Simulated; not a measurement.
# What PBE and MP2 cost for C8H12O4Si

C8H12O4Si has 25 atoms, and is taken here as neutral and with spin multiplicity 1. A run at the MP2/def2-SVP level (246 basis functions) finished in 8.5 s, on 4 threads of an Arm Neoverse V2, building on an earlier run.

Neighbour distances include: Si–O 1.73 to 1.74 Å, Si–C 1.86 Å, C–O 1.22 to 1.36 Å, C–C 1.35 to 1.51 Å. Single points, computed with an electronic-structure code. Settings: no search from other starts. Hardware for each run: 4 threads of an Arm Neoverse V2.

| Method | Basis | Energy (hartree) | Correlation energy (hartree) | HOMO–LUMO gap (eV) | Dipole (D) | Wall time | Notes |
| --- | --- | --- | --- | --- | --- | --- | --- |
| LDA | def2-TZVP (481 functions) | −896.63410 | – | 4.38 | – | 6.0 s | started from an earlier run |
| PBE-D4 | def2-TZVP (481 functions) | −901.96882 | – | 4.43 | 2.01 | 11 s | started from an earlier run; also forces |
| r²SCAN-D4 | def2-TZVP (481 functions) | −902.47153 | – | 4.96 | – | 18 s | started from an earlier run |
| HF | 6-31G (145 functions) | −898.07862 | – | 13.70 | – | 1.8 s |  |
| B3LYP-D4 | 6-31G (145 functions) | −902.36042 | – | 6.66 | – | 3.9 s |  |
| PBE0-D4 | def2-TZVP (481 functions) | −902.01488 | – | 6.96 | – | 23 s | started from an earlier run |
| r²SCAN0-D4 | def2-TZVP (481 functions) | −902.38060 | – | 7.26 | – | 30 s | started from an earlier run |
| MP2 | def2-SVP (246 functions) | −899.74261 | −1.87711 | – | – | 8.5 s | 17 frozen orbitals; started from an earlier run |

At the same numerical settings on the same kind of machine, B3LYP-D4/6-31G took about 2.2 times as long as HF/6-31G. No ratio to HF/6-31G is drawn for PBE0-D4/def2-TZVP, r²SCAN0-D4/def2-TZVP or MP2/def2-SVP, since the runs differ in settings.

The MP2/def2-SVP run was launched with `dft run in.yaml --threads 4 --pin off --events-out ev --progress --plain --max-ram 6963MiB`.

Times are wall-clock times, each measured once on a shared host, where other jobs can slow it. The program was a development build of December 2026, and later builds may differ in speed. The results hold for the settings shown, and need not be converged.
